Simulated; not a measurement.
# WHOClF4: results and run times by method

WHOClF4 (SMILES [OH][W]([F])([F])([F])([F])[Cl]) has 8 atoms, and is taken here as neutral and with spin multiplicity 1. A run at the CCSD(T)/def2-SVP level (125 basis functions) finished in 34 s, on 4 threads of an Arm Neoverse V1. Every run below took under a minute.

Neighbour distances: W–Cl 2.27 Å, W–F 1.85 to 1.86 Å, W–O 1.84 Å, O–H 0.96 Å. Single points, run with an electronic-structure code. Settings: core potential. Each one ran with 4 threads of an Arm Neoverse V1.

| Method | Basis | Energy (hartree) | Correlation energy (hartree) | HOMO–LUMO gap (eV) | Dipole (D) | Wall time | Notes |
| --- | --- | --- | --- | --- | --- | --- | --- |
| BLYP-D4 | def2-TZVPP (267 functions) | −1003.00123 | – | 3.78 | – | 4.0 s |  |
| revPBE-D4 | def2-TZVPP (267 functions) | −1002.86959 | – | 3.86 | – | 3.4 s |  |
| B97M-V | def2-TZVPP (267 functions) | −1002.74114 | – | 4.30 | – | 15 s |  |
| r²SCAN-D4 | def2-TZVPP (267 functions) | −1002.84996 | – | 4.19 | 3.09 | 8.5 s | also forces |
| HF | def2-mTZVPP (188 functions) | −999.46370 | – | – | – | 1.4 s |  |
| HSE06-D4 | def2-TZVPP (267 functions) | −1002.36492 | – | 5.15 | – | 6.0 s |  |
| LC-ωPBE | def2-TZVPP (267 functions) | −1002.64003 | – | 10.89 | – | 4.2 s |  |
| PBE0-D4 | def2-TZVPP (267 functions) | −1002.39256 | – | 5.93 | – | 5.5 s |  |
| B2PLYP | def2-TZVPP (267 functions) | −1002.51180 | – | – | – | 10 s | 10 frozen orbitals |
| MP2 | def2-TZVPP (267 functions) | −1001.48746 | −1.94213 | – | – | 6.0 s | 10 frozen orbitals |
| RPA@PBE | def2-TZVPP (267 functions) | −1002.26142 | −2.86186 | – | – | 11 s | 10 frozen orbitals |
| CCSD(T) | def2-SVP (125 functions) | −1000.21308 | −1.47718 | – | – | 34 s | 10 frozen orbitals |

At the same numerical settings on the same kind of machine, B2PLYP/def2-TZVPP took about 2.5 times as long as BLYP-D4/def2-TZVPP, MP2/def2-TZVPP about 1.5 times and RPA@PBE/def2-TZVPP about 2.8 times. No ratio to BLYP-D4/def2-TZVPP is drawn for r²SCAN-D4/def2-TZVPP or CCSD(T)/def2-SVP, since the runs differ in settings.

The CCSD(T)/def2-SVP run was launched with `dft run in.yaml --threads 4 --pin off --events-out ev --progress --plain --max-ram 11315MiB`.

Each time is the wall time of a single run on a host shared with other jobs, which makes it rough. The times of the program are those of a development build of December 2026. Unless noted, its times include a search for a lower state from other starts. Results belong to these settings; their convergence is not shown here.
